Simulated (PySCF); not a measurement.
# How long does B3LYP take for CH2BrF3Ge?

CH2BrF3Ge (SMILES F[C](F)(F)[GeH2][Br]) has 8 atoms, and is taken here as neutral and with spin multiplicity 1. An NMR calculation at the B3LYP/pcSseg-2 level (298 basis functions) needed 57 s in PySCF, on 1 thread of an Arm Neoverse V2.

Neighbour distances: Ge–Br 2.29 Å, Ge–C 2.00 Å, C–F 1.33 to 1.34 Å, Ge–H 1.53 Å. NMR calculations, run with PySCF 2.14.0 (with in-house routines). Settings: pcSseg-2 (298 functions); density fitting.

| Method | Mean C shielding (ppm) | Mean H shielding (ppm) | HOMO–LUMO gap (eV) | Wall time | Hardware |
| --- | --- | --- | --- | --- | --- |
| KT2 | 43.1 | 25.66 | 5.48 | 55 s | 1 thread, Arm Neoverse V2 |
| PBE | 34.9 | 25.63 | 5.48 | 55 s | 1 thread, Arm Neoverse V2 |
| B3LYP | 38.1 | 25.98 | 7.16 | 57 s | 1 thread, Arm Neoverse V2 |
| PBE0 | 45.3 | 25.86 | 7.69 | 45 s | 1 thread, Arm Neoverse V1 |

At the same numerical settings on the same kind of machine, B3LYP took about as long as PBE. No ratio to PBE is drawn for PBE0, since the runs differ in hardware.

Times are wall-clock times, each measured once on a shared host, where other jobs can slow it. Results belong to these settings; their convergence is not shown here.
